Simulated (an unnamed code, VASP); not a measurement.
# How long does HSE06 take for Sn7S16?

The system is a supercell of composition Sn7S16. A run at the HSE06 level (23 atoms, 1×1×1 k mesh) took 3.3 min in VASP, on one NVIDIA H100 GPU and 1 MPI rank on an AMD EPYC 7R13 (Zen 3).

Cell: 23 atoms, edges of 7.301, 7.301 and 12.166 Å, angles of 90°, 90° and 120°, 24.42 Å³ per atom. Single point with forces and stress, run with VASP 6.6.1. Settings: plane waves to 520 eV with PAW (S, Sn_d); a 1×1×1 k mesh; no spin polarisation. HSE06 (PRECFOCK = Fast) took 3.3 min on one NVIDIA H100 GPU and 1 MPI rank on an AMD EPYC 7R13 (Zen 3). Result: pressure −1.0 GPa, largest force 0.817 eV/Å.

The forces show that the atoms are well away from equilibrium. The time of HSE06 includes a first step with PBE, which took 37 s.

Another structure of this composition, at the start: 23 atoms, edges of 7.337, 7.337 and 11.653 Å, angles of 90°, 90° and 120°, 23.62 Å³ per atom. Relaxation of the atoms, run with the unnamed code. Further output: populations. Settings: plane waves to 420 eV with PAW; a 2×2×2 k mesh; spin-polarised; PBE-D3(BJ). Result: no gap, net moment 4.00 μB.

Each step of the HSE06 run was launched with `mpirun -np 1 vasp_gam > vasp.out`.

Each time is the wall time of a single run on a shared host, where other jobs can slow it. Other jobs may have used the GPU too. The 1×1×1 and 2×2×2 meshes are coarse, and a denser one would cost more. Results belong to these settings; their convergence is not shown here.
